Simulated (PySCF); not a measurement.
# C6H13O4P at 3 levels of theory: results, times and hardware

C6H13O4P (SMILES CCCCOP1(=O)OCCO1) has 24 atoms, and is taken here as neutral and with spin multiplicity 1. An NMR calculation at the PBE0/pcSseg-1 level (259 basis functions) took 53 s in PySCF, on 1 thread of an Intel Xeon 6975P-C (Granite Rapids). Every run below took under five minutes.

Neighbour distances: P–O 1.47 to 1.63 Å, C–O 1.42 to 1.43 Å, C–C 1.51 to 1.53 Å, C–H 1.10 Å. NMR calculations, computed with PySCF 2.14.0 (with in-house routines). Settings: pcSseg-1 (259 functions); density fitting; continuum solvent, chloroform. Each one ran with 1 thread of an Intel Xeon 6975P-C (Granite Rapids).

| Method | Mean C shielding (ppm) | Mean H shielding (ppm) | HOMO–LUMO gap (eV) | Wall time |
| --- | --- | --- | --- | --- |
| PBE0 | 138.1 | 28.70 | 9.35 | 53 s |
| WP04 | 124.2 | 29.05 | 8.43 | 52 s |
| ωB97X-D | 138.4 | 28.83 | 13.14 | 69 s |

Times are wall-clock times, each measured once on a shared host, where other jobs can slow it. The results hold for the settings shown, and need not be converged.
